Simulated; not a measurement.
The cost of calculations on BHBr

BHBr has 3 atoms, and is taken here with a charge of +1 and with spin multiplicity 5, which need not be its ground state. A run at the CCSDT(Q)/cc-pVDZ level (46 basis functions) finished in 11 s, on 1 thread of an Intel Xeon Platinum 8581C (Emerald Rapids).

Neighbour distances: B–Br 1.98 Å, B–H 1.28 Å. Single points, run with an electronic-structure code. Settings: unrestricted. Each run used 1 thread of an Intel Xeon Platinum 8581C (Emerald Rapids).

Method    Basis                   Energy (hartree)  Correlation energy (hartree)  Wall time  Notes
PBE       cc-pVDZ (46 functions)  −2598.48505       –                             1.4 s
B97M-V    cc-pVDZ (46 functions)  −2598.45317       –                             8.0 s
r²SCAN    cc-pVDZ (46 functions)  −2598.88835       –                             4.0 s      also forces
HF        cc-pVDZ (46 functions)  −2597.06068       –                             0.84 s
B3LYP     cc-pVDZ (46 functions)  −2598.93699       –                             1.2 s
BHLYP     cc-pVDZ (46 functions)  −2598.88641       –                             1.6 s
ωB97M-V   cc-pVDZ (46 functions)  −2598.73860       –                             5.5 s      also forces
B2PLYP    cc-pVDZ (46 functions)  −2598.44398       –                             1.7 s      15 frozen orbitals
MP2       cc-pVDZ (46 functions)  −2597.19213       −0.13144                      1.6 s      15 frozen orbitals; also forces
RPA@PBE   cc-pVDZ (46 functions)  −2597.31383       −0.27246                      2.4 s      15 frozen orbitals
CCSD(T)   cc-pVDZ (46 functions)  −2597.22236       −0.16168                      4.2 s      15 frozen orbitals; also forces
CCSDT     STO-3G (24 functions)   −2569.08504       −0.02606                      1.1 s      15 frozen orbitals; density fitting; also forces
CCSDT(Q)  cc-pVDZ (46 functions)  −2597.22346       −0.16277                      11 s       15 frozen orbitals

No ratio to PBE/cc-pVDZ is drawn for the higher levels, because of different settings or searches for a lower state. CCSDT(Q)/cc-pVDZ lies 1.10 millihartree below CCSD(T)/cc-pVDZ.

The CCSDT(Q)/cc-pVDZ run was launched with:
    dft run in.yaml --threads 1 --pin off --events-out ev --progress --plain --max-ram 2393MiB

Times are wall-clock times, each measured once on a host shared with other jobs, which makes it rough. The program was a development build of December 2026, and later builds may differ in speed. Unless noted, its times include a search for a lower state from other starts. Results belong to these settings; their convergence is not shown here.
